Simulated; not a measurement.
Li9F9 at 8 levels of theory: results, times and hardware

Li9F9 has 18 atoms, and is taken here as neutral and with spin multiplicity 1. A run at the MP2/def2-SVP level (207 basis functions) took 6.5 s, on 4 threads of an Arm Neoverse V1, building on an earlier run. Every run below took under a minute.

Neighbour distances: Li–F 1.77 to 1.84 Å, Li–Li 2.44 to 3.11 Å. Single points, run with an electronic-structure code. Each one ran with 4 threads of an Arm Neoverse V1.

Method     Basis                      Energy (hartree)  Correlation energy (hartree)  HOMO–LUMO gap (eV)  Wall time  Notes
LDA        def2-TZVP (405 functions)  −961.01392        –                             7.07                4.8 s      no search from other starts; started from an earlier run
PBE-D4     def2-TZVP (405 functions)  −966.86787        –                             6.83                11 s       no search from other starts; started from an earlier run; also forces
r²SCAN-D4  def2-TZVP (405 functions)  −967.52926        –                             7.88                16 s       no search from other starts; started from an earlier run
HF         6-31G (162 functions)      −963.23007        –                             16.27               2.4 s      no search from other starts
B3LYP-D4   6-31G (162 functions)      −967.59797        –                             8.73                7.0 s      no search from other starts
PBE0-D4    def2-TZVP (405 functions)  −966.89701        –                             9.46                18 s       no search from other starts; started from an earlier run
B2GP-PLYP  STO-3G (90 functions)      −952.65392        –                             –                   12 s       9 frozen orbitals; also forces
MP2        def2-SVP (207 functions)   −964.39540        −1.86557                      –                   6.5 s      9 frozen orbitals; no search from other starts; started from an earlier run

With matching settings and hardware, B3LYP-D4/6-31G took about 2.9 times as long as HF/6-31G. No ratio to HF/6-31G is drawn for PBE0-D4/def2-TZVP, B2GP-PLYP/STO-3G or MP2/def2-SVP, since the runs differ in settings.

The MP2/def2-SVP run was launched with:
    dft run in.yaml --threads 4 --pin off --events-out ev --progress --plain --max-ram 6963MiB

Each time is the wall time of a single run on a shared host, where other jobs can slow it. The program was a development build of December 2026, and later builds may differ in speed. Unless noted, its times include a search for a lower state from other starts. Results belong to these settings; their convergence is not shown here.
